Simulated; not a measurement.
# C4H8Cl at 2 levels of theory: results, times and hardware

C4H8Cl (SMILES CC[CH]CCl) has 13 atoms, and is taken here as neutral and with spin multiplicity 2. A run at the r²SCAN-D4/def2-SVP level (114 basis functions) needed 11 s, on 2 threads of an Intel Xeon at 2.5 GHz (Skylake/Cascade Lake).

Neighbour distances: C–Cl 1.93 Å, C–C 1.43 to 1.54 Å, C–H 1.08 to 1.10 Å. Single points, run with an electronic-structure code. Settings: unrestricted. Each run used 2 threads of an Intel Xeon at 2.5 GHz (Skylake/Cascade Lake).

| Method | Basis | Energy (hartree) | Wall time | Notes |
| --- | --- | --- | --- | --- |
| r²SCAN-D4 | def2-SVP (114 functions) | −617.00037 | 11 s | no search from other starts |
| HF | STO-3G (37 functions) | −608.82116 | 1.7 s |  |

No ratio is drawn from the two times, since the runs differ in settings.

The r²SCAN-D4/def2-SVP run was launched with `dft run input.yaml --threads 2 --pin off --max-ram 4350MiB --events-out events.jsonl --progress --plain --runs-dir runs`.

Each time is the wall time of a single run on a host shared with other jobs, which makes it rough. The times of the program are those of a development build of December 2026. Unless noted, its times include a search for a lower state from other starts. The results hold for the settings shown, and need not be converged.
